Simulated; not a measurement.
# BaGaAlO4: results and run times by method

The system is a crystal of composition BaGaAlO4. A run at the r²SCAN level (14 atoms, 5×5×3 k mesh) needed 49 s, on 1 thread of an AMD EPYC 9R45 (Zen 5). Every run below took under a minute.

Cell: 14 atoms, space group C2, edges of 5.351, 5.351 and 9.091 Å, angles of 90.9°, 90.9° and 59.4°, 16.01 Å³ per atom. Single points with forces, stress, populations, fields on a grid and field gradients, run with an electronic-structure code. Settings: a 5×5×3 k mesh; no spin polarisation. Hardware for each run: 1 thread of an AMD EPYC 9R45 (Zen 5).

| Method | Basis | Gap (eV) | Pressure (GPa) | Largest force (eV/Å) | Wall time |
| --- | --- | --- | --- | --- | --- |
| PBE | PAW, 420 eV | 3.39 | −0.3 | 0.199 | 21 s |
| r²SCAN | PAW, 500 eV | 3.88 | −3.9 | 0.314 | 49 s |

No ratio is drawn from the two times, since the runs differ in settings.

The r²SCAN run was launched with `dft run input.yaml --threads 1 --pin off --max-ram 2560MiB --backend cpu --events-out ev --progress --plain --runs-dir out`.

Times are wall-clock times, each measured once on a host shared with other jobs, which makes it rough. The times of the program are those of a development build of December 2026. Gaps are read on the k mesh, which can miss the band edges. The results hold for the settings shown, and need not be converged.
